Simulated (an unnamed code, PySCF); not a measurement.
# C4H14Si2: results and run times by method

C4H14Si2 (SMILES CC(C)[SiH2]C[SiH3]) has 20 atoms, and is taken here as neutral and with spin multiplicity 1. A run at the CCSD(T)/def2-SVP level (162 basis functions) took 43 s in the unnamed code, on 4 threads of an Arm Neoverse V1.

Neighbour distances: Si–C 1.90 to 1.91 Å, C–C 1.53 Å, Si–H 1.46 to 1.47 Å, C–H 1.09 to 1.10 Å. NMR calculations, run with PySCF 2.14.0 (with in-house routines). Settings: density fitting.
- HCTH407 (6-31G, 90 functions): mean C shielding 185.2 ppm, mean H shielding 31.13 ppm, HOMO–LUMO gap 6.86 eV
- PBE0 (pcSseg-1, 186 functions; also field gradients and fields on a grid): mean C shielding 177.1 ppm, mean H shielding 29.76 ppm, HOMO–LUMO gap 8.48 eV
- mPW1PW91 (pcSseg-1, 186 functions): mean C shielding 176.3 ppm, mean H shielding 29.83 ppm, HOMO–LUMO gap 8.55 eV

No ratio to HCTH407/6-31G is drawn for PBE0/pcSseg-1 or mPW1PW91/pcSseg-1, since the runs differ in hardware or settings.

Another geometry was used too. Neighbour distances: Si–C 1.88 to 1.90 Å, C–C 1.53 Å, Si–H 1.50 Å, C–H 1.10 to 1.11 Å. Single points, run with the unnamed code. Each run used 4 threads of an Arm Neoverse V1.
- MP2 (def2-TZVPP, 404 functions; 14 frozen orbitals): 14 s; energy −738.55030 hartree, correlation energy −0.97059 hartree
- CCSD(T) (def2-SVP, 162 functions; 14 frozen orbitals): 43 s; energy −738.11578 hartree, correlation energy −0.91188 hartree

No ratio is drawn from the two times, since the runs differ in settings.

Neighbour distances: Si–C 1.90 to 1.91 Å, C–C 1.53 Å, Si–H 1.46 to 1.47 Å, C–H 1.09 to 1.10 Å. Single point, computed with the unnamed code. Settings: def2-SVP (162 functions); no search from other starts. r²SCAN-D4 took 2.7 s on 4 threads of an Arm Neoverse V1. Result: energy −739.38828 hartree.

The CCSD(T)/def2-SVP run was launched with `dft run input.yaml --threads 4 --pin off --max-ram 7830MiB --events-out events.jsonl --progress --plain --runs-dir runs`.

Each time is the wall time of a single run on a host shared with other jobs, which makes it rough. The unnamed code was a development build of December 2026, and later builds may differ in speed. Unless noted, its times include a search for a lower state from other starts. The results hold for the settings shown, and need not be converged.
